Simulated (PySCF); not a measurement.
C6H5BF2O: results and run times by method

C6H5BF2O (SMILES Oc1ccc(B(F)F)cc1) has 15 atoms, and is taken here as neutral and with spin multiplicity 1. A TDDFT calculation at the PBE0/def2-SVPD level (249 basis functions) needed 52 s in PySCF, on 1 thread of an Arm Neoverse V2. Every run below took under five minutes.

Neighbour distances include: C–O 1.35 Å, B–F 1.32 Å, C–C 1.38 to 1.40 Å, B–C 1.55 Å. TDDFT calculation with polarisability, computed with PySCF 2.14.0 (with in-house routines). Settings: def2-SVPD (249 functions); density fitting. PBE0 (6 singlets and 2 triplets) took 52 s on 1 thread of an Arm Neoverse V2. Result: lowest singlet excitation 5.14 eV, HOMO–LUMO gap 5.91 eV.

Another geometry was used too. Neighbour distances include: C–O 1.34 Å, B–F 1.32 Å, C–C 1.39 to 1.41 Å, B–C 1.54 Å. TDDFT calculation with polarisability, run with PySCF 2.14.0 (with in-house routines). Settings: def2-SVPD (249 functions); density fitting; continuum solvent, acetonitrile. ωB97X-D (6 singlets) took 1.7 min on 1 thread of an AMD EPYC. Result: lowest singlet excitation 5.13 eV, HOMO–LUMO gap 9.26 eV.

Each time is the wall time of a single run on a shared host, where other jobs can slow it. The results hold for the settings shown, and need not be converged.
